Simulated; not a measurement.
# Timings for CH4B2Cl: PBE, CCSD(T) and more

CH4B2Cl has 8 atoms, and is taken here with a charge of −1 and with spin multiplicity 1. A run at the CCSD(T)/def2-TZVPPD level (230 basis functions) took 1.8 min, on 2 threads of an Arm Neoverse V2. Every run below took under five minutes.

Neighbour distances include: B–C 1.34 Å, B–B 1.61 Å, Cl–H 1.29 Å, C–H 1.07 Å. No bond of normal length joins CH3B2 and HCl, which come within 3.20 Å. Single points, computed with an electronic-structure code. Settings: def2-TZVPPD (230 functions). Each one ran with 2 threads of an Arm Neoverse V2.
- PBE-D4: 3.0 s; energy −550.06073 hartree
- r²SCAN-D4: 6.0 s; energy −550.29112 hartree
- B3LYP-D4: 3.8 s; energy −550.42838 hartree
- PBE0-D4: 3.8 s; energy −550.10573 hartree, HOMO–LUMO gap 3.32 eV
- ωB97M-V: 14 s; energy −550.30306 hartree
- CCSD(T) (8 frozen orbitals): 1.8 min; energy −549.66792 hartree, correlation energy −0.66832 hartree

With matching settings and hardware, r²SCAN-D4 took about 2.0 times as long as PBE-D4, ωB97M-V about 4.6 times and CCSD(T) about 35 times.

The CCSD(T) run was launched with `dft run in.yaml --threads 2 --pin off --events-out ev --progress --plain --max-ram 4352MiB`.

Times are wall-clock times, each measured once on a host shared with other jobs, which makes it rough. The program was a development build of December 2026, and later builds may differ in speed. Unless noted, its times include a search for a lower state from other starts. The results hold for the settings shown, and need not be converged.
